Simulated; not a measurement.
# Timings for Ba8Zr7CrO24: PBEsol and HSE06

The system is a supercell of composition Ba8Zr7CrO24. A run at the HSE06 level (40 atoms, 1×1×1 shifted k mesh) needed 50 s, on one NVIDIA H100 GPU and 2 threads of an AMD EPYC 7R13 (Zen 3). Every run below took under a minute.

Cell: 40 atoms, edges of 8.362 Å, angles of 90°, 14.62 Å³ per atom. Single point with forces, populations and analysis of states, computed with an electronic-structure code. Settings: plane waves to 420 eV with PAW; a 1×1×1 shifted k mesh; no spin polarisation; symmetry off. HSE06 took 50 s on one NVIDIA H100 GPU and 2 threads of an AMD EPYC 7R13 (Zen 3). Result: gap 2.54 eV, largest force 0.281 eV/Å.

Starting cell: 40 atoms, edges of 8.362 Å, angles of 90°, 14.62 Å³ per atom. Its atoms' positions may differ from those above. Relaxation of the atoms, run with an electronic-structure code. Further output: populations. Settings: plane waves to 420 eV with PAW; a 1×1×1 shifted k mesh; spin-polarised; symmetry off. PBEsol took 36 s on one NVIDIA H100 GPU and 2 threads of an AMD EPYC 7R13 (Zen 3). Result: gap 0.21 eV, net moment 2.00 μB.

The HSE06 run was launched with `dft run in.yaml --threads 2 --pin off --max-ram 20900MiB --runs-dir r --events-out ev --progress --plain --backend cuda --devices 0, --max-vram 18GiB`.

Each time is the wall time of a single run on a host shared with other jobs, which makes it rough. Other jobs may have used the GPU too. The program was a development build of December 2026, and later builds may differ in speed. With spin, its times can include a search for a lower state. Gaps lie between the cell's highest filled and lowest empty level on the k mesh. The 1×1×1 mesh is coarse, and a denser one would cost more. Results belong to these settings; their convergence is not shown here.
